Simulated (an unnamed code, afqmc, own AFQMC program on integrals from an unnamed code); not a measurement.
# Timings for AlSiH3F: PBE and more

AlSiH3F has 6 atoms, and is taken here as neutral and with spin multiplicity 2.

Neighbour distances: Al–Si 2.51 Å, Al–F 1.67 Å, Si–H 1.50 Å. Single points, run with the unnamed code. Settings: unrestricted.

| Method | Basis | Energy (hartree) | Correlation energy (hartree) | Wall time | Hardware | Notes |
| --- | --- | --- | --- | --- | --- | --- |
| PBE | def2-TZVP (123 functions) | −633.27104 | – | 2.7 s | 1 thread, AMD EPYC 7R13 (Zen 3) |  |
| r²SCAN | def2-TZVP (123 functions) | −633.56039 | – | 6.0 s | 1 thread, AMD EPYC 7R13 (Zen 3) |  |
| B3LYP | def2-TZVP (123 functions) | −633.70531 | – | 3.5 s | 1 thread, AMD EPYC 7R13 (Zen 3) |  |
| PBE0 | def2-TZVP (123 functions) | −633.32217 | – | 3.7 s | 1 thread, AMD EPYC 7R13 (Zen 3) |  |
| ωB97M-V | def2-TZVP (123 functions) | −633.58073 | – | 13 s | 1 thread, AMD EPYC 7R13 (Zen 3) |  |
| B2PLYP | def2-TZVP (123 functions) | −633.36085 | – | 5.5 s | 1 thread, AMD EPYC 7R13 (Zen 3) | 11 frozen orbitals |
| CCSD(T) | def2-TZVPP (157 functions) | −632.61920 | −0.47930 | 15 s | 1 × NVIDIA H100 + 1 thread, AMD EPYC 7R13 (Zen 3) | 11 frozen orbitals |
| CCSD(T) | def2-QZVPP (287 functions) | −632.67665 | −0.51544 | 29 s | 1 × NVIDIA H100 + 1 thread, AMD EPYC 7R13 (Zen 3) | 11 frozen orbitals |

No ratio to PBE/def2-TZVP is drawn for the higher levels, because of different hardware or settings or searches for a lower state. A busy host probably lengthened the runs of CCSD(T)/def2-TZVPP and CCSD(T)/def2-QZVPP.

The geometry is the same as above. Single point, computed with afqmc (an in-house AFQMC program). Settings: def2-TZVP (123 functions); unrestricted; 17 correlated electrons; integrals made beforehand. AFQMC/HF (phaseless, with the HF trial state; statistical error 1.08 millihartree) result: energy −632.61580 hartree.

Neighbour distances at the start: Al–Si 2.35 Å, Al–F 1.85 Å, Si–H 1.44 to 1.51 Å. Geometry optimisation, computed with the unnamed code. Settings: def2-SVP (65 functions); unrestricted. PBE0 took 22 s on one NVIDIA H100 GPU and 1 thread of an AMD EPYC 7R13 (Zen 3). Result: energy −633.00633 hartree, dipole 1.38 D.

A busy host probably lengthened the run of PBE0.

The AFQMC/HF/def2-TZVP run was launched with `afqmc ham --method phaseless --trial hf --walkers 1100 --populations 20 --least-time 40 --time-step 0.005 --steps-per-block 20 --equilibration-blocks 112 --max-blocks 4000 --target-error 0.0012000000000000001 --factor-cut 1e-05 --start spin_pure --seed 3816 --taylor-order 6`.

Each time is the wall time of a single run on a host shared with other jobs, which makes it rough. Other jobs may have used the GPU too. The unnamed code was a development build of December 2026, and later builds may differ in speed. Unless noted, its times include a search for a lower state from other starts. Results belong to these settings; their convergence is not shown here.
